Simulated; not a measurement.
# The cost of calculations on Si4H7

Si4H7 (SMILES [SiH2+][SiH]=[SiH][SiH3]) has 11 atoms, and is taken here with a charge of +1 and with spin multiplicity 1. A run at the r²SCAN-D4/def2-SVP level (107 basis functions) needed 1.7 s, on 2 threads of an Intel Xeon Platinum 8375C (Ice Lake). Every run below took under ten seconds.

Neighbour distances: Si–Si 2.30 to 2.35 Å, Si–H 1.47 to 1.51 Å. Single points, run with an electronic-structure code. Each one ran with 2 threads of an Intel Xeon Platinum 8375C (Ice Lake).

| Method | Basis | Energy (hartree) | HOMO–LUMO gap (eV) | Wall time | Notes |
| --- | --- | --- | --- | --- | --- |
| r²SCAN-D4 | def2-SVP (107 functions) | −1161.31661 | 1.36 | 1.7 s | no search from other starts |
| HF | STO-3G (43 functions) | −1146.21952 | – | 0.22 s |  |

No ratio is drawn from the two times, since the runs differ in settings.

The r²SCAN-D4/def2-SVP run was launched with `dft run input.yaml --threads 2 --pin off --max-ram 4350MiB --events-out events.jsonl --progress --plain --runs-dir runs`.

Each time is the wall time of a single run on a host shared with other jobs, which makes it rough. The program was a development build of December 2026, and later builds may differ in speed. Unless noted, its times include a search for a lower state from other starts. Results belong to these settings; their convergence is not shown here.
